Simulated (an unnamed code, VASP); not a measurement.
# Timings for BaTiS3: PBE, HSE06 and more

The system is a crystal of composition BaTiS3. A run at the HSE06 level (5 atoms, 4×4×4 k mesh) needed 16 min in VASP, with 4 MPI ranks on an AMD EPYC 7R43 (Zen 3).

Cell: 5 atoms, space group Pm-3m, edges of 4.819 Å, angles of 90°, 22.38 Å³ per atom. Single points, computed with VASP 6.6.1. Settings: no spin polarisation.

| Method | Basis | k mesh | Gap (eV) | Pressure (GPa) | Wall time | Hardware | Notes |
| --- | --- | --- | --- | --- | --- | --- | --- |
| PBE | PAW (Ba_sv, S, Ti_sv), 500 eV | 6×6×6 | none | 0.8 | 40 s | 1 MPI rank, AMD EPYC (Zen 5) |  |
| r²SCAN | PAW (Ba_sv, S, Ti_sv), 550 eV | 6×6×6 | none | 0.5 | 3.4 min | 1 MPI rank, AMD EPYC (Zen 5) |  |
| HSE06 | PAW (Ba_sv, S, Ti_sv), 520 eV | 4×4×4 | 0.29 | −0.7 | 16 min | 4 MPI ranks, AMD EPYC 7R43 (Zen 3) | PRECFOCK = Fast |

No ratio to PBE is drawn for r²SCAN or HSE06, since the runs differ in hardware or settings. The times of r²SCAN and HSE06 include a first step with PBE, which took 47 s and 26 s.

Starting cell: 5 atoms, space group Pm-3m, edges of 4.753 Å, angles of 90°, 21.48 Å³ per atom. Relaxation of cell and atoms, computed with the unnamed code. Settings: plane waves to 500 eV with PAW; a 6×6×6 k mesh; no spin polarisation; r²SCAN+rVV10. Result: relaxed volume 22.12 Å³/atom, no gap.

Each step of the HSE06 run was launched with `mpirun -np 4 vasp_std > vasp.out`.

Times are wall-clock times, each measured once on a host shared with other jobs, which makes it rough. Gaps are read on the k mesh, which can miss the band edges. Results belong to these settings; their convergence is not shown here.
